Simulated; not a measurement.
# How long does r²SCAN take for Hg4CdSe5?

The system is a crystal of composition Hg4CdSe5. A relaxation of cell and atoms at the r²SCAN+rVV10 level (10 atoms, 6×6×6 k mesh) needed 4.4 min, on 4 threads of an Intel Xeon at 2.5 GHz (Skylake/Cascade Lake). Every run below took under five minutes.

Starting cell: 10 atoms, space group R-3m, edges of 16.535 Å, angles of 13.9°, 22.71 Å³ per atom. Relaxation of cell and atoms, computed with an electronic-structure code. Settings: plane waves to 500 eV with PAW; a 6×6×6 k mesh; no spin polarisation. r²SCAN+rVV10 took 4.4 min on 4 threads of an Intel Xeon at 2.5 GHz (Skylake/Cascade Lake). Result: relaxed volume 23.11 Å³/atom, no gap.

Starting cell: 10 atoms, space group R-3m, edges of 18.063 Å, angles of 14.2°, 30.72 Å³ per atom. Relaxation of cell and atoms, run with an electronic-structure code. Settings: plane waves to 420 eV with PAW; a 6×6×6 k mesh; no spin polarisation. PBEsol took 2.7 min on 4 threads of an Intel Xeon at 2.5 GHz (Skylake/Cascade Lake). Result: relaxed volume 22.71 Å³/atom, no gap.

The r²SCAN+rVV10 run was launched with `dft run input.yaml --threads 4 --pin off --max-ram 4608MiB --backend cpu --events-out ev --progress --plain --runs-dir out`.

Times are wall-clock times, each measured once on a host shared with other jobs, which makes it rough. The times of the program are those of a development build of December 2026. Results belong to these settings; their convergence is not shown here.
